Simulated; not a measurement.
WGa62O96: results and run times by method

The system is a supercell of composition WGa62O96 with a charge of −1 per cell. A run at the HSE06 level (159 atoms, 1×1×1 k mesh) finished in 5.9 min, on one NVIDIA H100 GPU and 4 threads of an AMD EPYC 7R13 (Zen 3), building on an earlier run. Every run below took under ten minutes.

Cell: 159 atoms, edges of 12.456, 12.333 and 11.754 Å, angles of 90°, 103.7° and 90°, 11.03 Å³ per atom. Single points with forces, run with an electronic-structure code. Settings: spin-polarised; total moment held. Hardware for each run: one NVIDIA H100 GPU and 4 threads of an AMD EPYC 7R13 (Zen 3).

Method  Basis                         k mesh         Gap (eV)  Largest force (eV/Å)  Net moment (μB)  Wall time  Notes
PBE     PAW (an earlier set), 420 eV  2×2×2 shifted  none      0.852                 1.00             85 s       started from an earlier run; also populations, field gradients and analysis of states
r²SCAN  PAW (an earlier set), 500 eV  1×1×1          0.03      0.526                 1.00             14 s
HSE06   PAW (an earlier set), 420 eV  1×1×1          0.17      1.705                 1.00             5.9 min    started from an earlier run; also populations, field gradients and analysis of states

No ratio to PBE is drawn for r²SCAN or HSE06, since the runs differ in settings. The forces show that the atoms are well away from equilibrium.

Times are wall-clock times, each measured once on a shared host, where other jobs can slow it. Other jobs may have used the GPU too. The times of the program are those of a development build of December 2026. With spin, its times can include a search for a lower state. Gaps lie between the cell's highest filled and lowest empty level on the k mesh. The results hold for the settings shown, and need not be converged.
